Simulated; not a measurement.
# How long does HSE06 take for ZnB15As16?

The system is a supercell of composition ZnB15As16. A run at the HSE06 level (32 atoms, 1×1×1 shifted k mesh) took 70 s, on one NVIDIA H100 GPU and 2 threads of an AMD EPYC 7R13 (Zen 3), building on an earlier run. Every run below took under five minutes.

Cell: 32 atoms, edges of 8.330 Å, angles of 109.5°, 13.90 Å³ per atom. Single points with forces, computed with an electronic-structure code. Settings: a 1×1×1 shifted k mesh; spin-polarised; total moment held. Each one ran with one NVIDIA H100 GPU and 2 threads of an AMD EPYC 7R13 (Zen 3).

| Method | Basis | Gap (eV) | Largest force (eV/Å) | Net moment (μB) | Wall time | Notes |
| --- | --- | --- | --- | --- | --- | --- |
| LDA | PAW (an earlier set), 420 eV | 0.11 | 0.123 | 1.00 | 21 s |  |
| PBE | PAW (an earlier set), 550 eV | 0.15 | 0.032 | 1.00 | 15 s |  |
| r²SCAN | PAW (an earlier set), 500 eV | 0.25 | 0.156 | 1.00 | 26 s |  |
| HSE06 | PAW (an earlier set), 420 eV | – | 0.222 | – | 70 s | started from an earlier run; also populations, field gradients and analysis of states |

No ratio to PBE is drawn for r²SCAN or HSE06, since the runs differ in settings. At one k point in this cell, the results of HSE06 may be off. A busy host probably lengthened the runs of LDA, PBE and r²SCAN.

Times are wall-clock times, each measured once on a host shared with other jobs, which makes it rough. Other jobs may have used the GPU too. The program was a development build of December 2026, and later builds may differ in speed. With spin, its times can include a search for a lower state. Gaps lie between the cell's highest filled and lowest empty level on the k mesh. The 1×1×1 mesh is coarse, and a denser one would cost more. The results hold for the settings shown, and need not be converged.
